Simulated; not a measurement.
# C5H2F6O3Sn: results and run times by method

C5H2F6O3Sn (SMILES [OH][Sn-]1[O]C(C(F)(F)F)=CC(C(F)(F)F)=[O+]1) has 17 atoms, and is taken here as neutral and with spin multiplicity 3, which need not be its ground state. A run at the B3LYP-D3(BJ)/def2-TZVP level (496 basis functions) finished in 11 s, on one NVIDIA H100 GPU and 11 threads of an AMD EPYC 7R13 (Zen 3). Every run below took under a minute.

Neighbour distances include: Sn–O 1.98 to 2.19 Å, C–F 1.33 Å, C–O 1.25 Å, C–C 1.39 to 1.54 Å. Single points with forces, computed with an electronic-structure code. Settings: unrestricted; core potential. Each run used one NVIDIA H100 GPU and 11 threads of an AMD EPYC 7R13 (Zen 3).

| Method | Basis | Energy (hartree) | Dipole (D) | Wall time |
| --- | --- | --- | --- | --- |
| B3LYP-D3(BJ) | def2-TZVP (496 functions) | −1231.28730 | 2.58 | 11 s |
| B3LYP5 | def2-TZVPP (512 functions) | −1230.75966 | 2.53 | 4.4 s |

No ratio is drawn from the two times, since the runs differ in settings.

The B3LYP-D3(BJ)/def2-TZVP run was launched with `dft run in.yaml --threads 11 --pin off --events-out ev --progress --plain --max-ram 120832MiB --backend cuda --devices 0, --max-vram 75GiB`.

Times are wall-clock times, each measured once on a host shared with other jobs, which makes it rough. The times of the program are those of a development build of December 2026. Unless noted, its times include a search for a lower state from other starts. Results belong to these settings; their convergence is not shown here.
